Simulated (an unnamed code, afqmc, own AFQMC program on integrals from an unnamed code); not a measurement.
# What PBE and CCSD(T) cost for BeGaH3

BeGaH3 has 5 atoms, and is taken here as neutral and with spin multiplicity 1. A run at the CCSD(T)/def2-QZVPP level (215 basis functions) finished in 18 s in the unnamed code, on 1 thread of an Arm Neoverse V2.

Neighbour distances: Be–Ga 2.27 Å, Ga–H 1.58 Å, Be–H 1.34 Å. The geometry need not be a minimum. Single points, computed with the unnamed code.

| Method | Basis | Energy (hartree) | Correlation energy (hartree) | HOMO–LUMO gap (eV) | Wall time | Hardware | Notes |
| --- | --- | --- | --- | --- | --- | --- | --- |
| PBE | cc-pVDZ (56 functions) | −1940.97143 | – | 2.75 | 4.8 s | 1 thread, AMD EPYC |  |
| r²SCAN | cc-pVDZ (56 functions) | −1941.28050 | – | – | 11 s | 1 thread, AMD EPYC |  |
| HF | cc-pVDZ (56 functions) | −1939.55399 | – | – | 0.60 s | 1 thread, Intel Xeon 6975P-C (Granite Rapids) | unrestricted |
| B3LYP | cc-pVDZ (56 functions) | −1941.37525 | – | – | 8.1 s | 1 thread, AMD EPYC |  |
| PBE0 | cc-pVDZ (56 functions) | −1941.02558 | – | 4.60 | 8.6 s | 1 thread, AMD EPYC |  |
| ωB97M-V | cc-pVDZ (56 functions) | −1941.18499 | – | 8.38 | 22 s | 1 thread, AMD EPYC |  |
| B2PLYP | cc-pVDZ (56 functions) | −1940.86577 | – | – | 11 s | 1 thread, AMD EPYC | 15 frozen orbitals |
| MP2 | cc-pVDZ (56 functions) | −1939.65845 | −0.10446 | – | 3.8 s | 1 thread, AMD EPYC | 15 frozen orbitals |
| RPA@PBE | cc-pVDZ (56 functions) | −1939.77423 | −0.24533 | – | 7.1 s | 1 thread, AMD EPYC | 15 frozen orbitals |
| CCSD(T) | cc-pVDZ (56 functions) | −1939.69378 | −0.13979 | – | 4.6 s | 1 thread, AMD EPYC | 15 frozen orbitals |
| CCSD(T) | def2-QZVPP (215 functions) | −1939.79784 | −0.16566 | – | 18 s | 1 thread, Arm Neoverse V2 | 15 frozen orbitals |
| BCCD(T) | cc-pVDZ (56 functions) | −1939.69379 | −0.13981 | – | 6.5 s | 1 thread, AMD EPYC | 15 frozen orbitals |
| CCSDT(Q) | cc-pVDZ (56 functions) | −1939.69453 | −0.14054 | – | 28 s | 1 thread, AMD EPYC | 15 frozen orbitals |

No ratio to PBE/cc-pVDZ is drawn for the higher levels, because of different hardware or settings or possibly different loads on the hosts. CCSDT(Q)/cc-pVDZ lies 0.75 millihartree below CCSD(T)/cc-pVDZ. A busy host probably lengthened several of these runs.

The geometry is the same as above. Single point, run with afqmc (an in-house AFQMC program). Settings: cc-pVDZ (56 functions); 8 correlated electrons; integrals made beforehand. AFQMC/HF (phaseless, with the HF trial state; statistical error 1.49 millihartree) result: energy −1939.69755 hartree.

The CCSD(T)/def2-QZVPP run was launched with `dft run in.yaml --threads 1 --pin off --events-out ev --progress --plain --max-ram 2393MiB`.

Times are wall-clock times, each measured once on a shared host, where other jobs can slow it. The unnamed code was a development build of December 2026, and later builds may differ in speed. Unless noted, its times include a search for a lower state from other starts. Results belong to these settings; their convergence is not shown here.
